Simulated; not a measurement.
# Timings for CH: PBE, full CI and more

CH has 2 atoms, and is taken here as neutral and with spin multiplicity 6, which need not be its ground state. A run at the full CI/cc-pVTZ level (44 basis functions) needed 23 s, on 1 thread of an Arm Neoverse V2. Every run below took under a minute.

Neighbour distances: C–H 1.09 Å. Single points, computed with an electronic-structure code.

| Method | Basis | Energy (hartree) | Correlation energy (hartree) | Wall time | Hardware | Notes |
| --- | --- | --- | --- | --- | --- | --- |
| PBE | cc-pVTZ (44 functions) | −37.88630 | – | 0.70 s | 1 thread, Arm Neoverse V2 | unrestricted |
| revPBE | cc-pVTZ (44 functions) | −37.93441 | – | 0.39 s | 1 thread, Arm Neoverse V2 | unrestricted |
| r²SCAN | cc-pVTZ (44 functions) | −37.94119 | – | 0.78 s | 1 thread, Arm Neoverse V2 | unrestricted |
| HF | cc-pVTZ (44 functions) | −37.82359 | – | 0.54 s | 1 thread, Arm Neoverse V2 | unrestricted |
| B3LYP | cc-pVTZ (44 functions) | −37.92475 | – | 0.39 s | 1 thread, Arm Neoverse V2 | unrestricted |
| PBE0 | cc-pVTZ (44 functions) | −37.89832 | – | 0.39 s | 1 thread, Arm Neoverse V2 | unrestricted |
| ωB97M-V | cc-pVTZ (44 functions) | −37.90929 | – | 1.2 s | 1 thread, Arm Neoverse V2 | unrestricted |
| B2PLYP | cc-pVTZ (44 functions) | −37.89130 | – | 0.82 s | 1 thread, Arm Neoverse V2 | 1 frozen orbital; unrestricted |
| MP2 | cc-pVTZ (44 functions) | −37.86724 | −0.04364 | 0.27 s | 1 thread, Arm Neoverse V2 | no frozen orbitals; unrestricted |
| RPA@PBE | cc-pVTZ (44 functions) | −37.93294 | −0.11406 | 0.96 s | 1 thread, Arm Neoverse V2 | 1 frozen orbital; unrestricted |
| CCSD(T) | cc-pVTZ (44 functions) | −37.86405 | −0.04046 | 0.48 s | 1 thread, Arm Neoverse V2 | 1 frozen orbital; unrestricted |
| CCSD(T) | def2-QZVPP (87 functions) | −37.87600 | −0.04280 | 1.1 s | 4 threads, Arm Neoverse V1 | 1 frozen orbital; unrestricted |
| CCSDT(Q) | cc-pVTZ (44 functions) | −37.86416 | −0.04056 | 4.4 s | 1 thread, Arm Neoverse V2 | 1 frozen orbital; unrestricted |
| full CI | cc-pVTZ (44 functions) | −37.86410 | – | 23 s | 1 thread, Arm Neoverse V2 | 1 frozen orbital; restricted open-shell |

No ratio to PBE/cc-pVTZ is drawn for the higher levels, because of different hardware or settings or searches for a lower state. CCSDT(Q)/cc-pVTZ lies 0.11 millihartree below CCSD(T)/cc-pVTZ.

The full CI/cc-pVTZ run was launched with `dft run in.yaml --threads 1 --pin off --events-out ev --progress --plain --max-ram 2393MiB`.

Times are wall-clock times, each measured once on a host shared with other jobs, which makes it rough. The program was a development build of December 2026, and later builds may differ in speed. Unless noted, its times include a search for a lower state from other starts. Results belong to these settings; their convergence is not shown here.
